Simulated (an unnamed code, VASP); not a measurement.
# OsPSe at 2 levels of theory: results, times and hardware

The system is a crystal of composition OsPSe. A relaxation of cell and atoms at the r²SCAN+rVV10 level (6 atoms, 12×12×2 k mesh) finished in 3.1 min in the unnamed code, on 2 threads of an Intel Xeon at 2.5 GHz (Skylake/Cascade Lake).

Starting cell: 6 atoms, space group P6_3mc, edges of 3.393, 3.393 and 10.295 Å, angles of 90°, 90° and 120°, 17.11 Å³ per atom. Relaxation of cell and atoms, computed with the unnamed code. Settings: plane waves to 500 eV with PAW; a 12×12×2 k mesh; no spin polarisation. r²SCAN+rVV10 took 3.1 min on 2 threads of an Intel Xeon at 2.5 GHz (Skylake/Cascade Lake). Result: relaxed volume 17.74 Å³/atom, no gap.

The cell is the same as at the start above. Single point with forces and stress, computed with VASP 6.6.1. Settings: plane waves to 600 eV with PAW (Os, P, Se); a 9×9×2 k mesh; no spin polarisation; PBEsol. Result: no gap, pressure 0.7 GPa, largest force 0.071 eV/Å.

The r²SCAN+rVV10 run was launched with `dft run input.yaml --threads 2 --pin off --max-ram 2211MiB --backend cpu --events-out ev --progress --plain --runs-dir out`.

Each time is the wall time of a single run on a shared host, where other jobs can slow it. The times of the unnamed code are those of a development build of December 2026. Results belong to these settings; their convergence is not shown here.
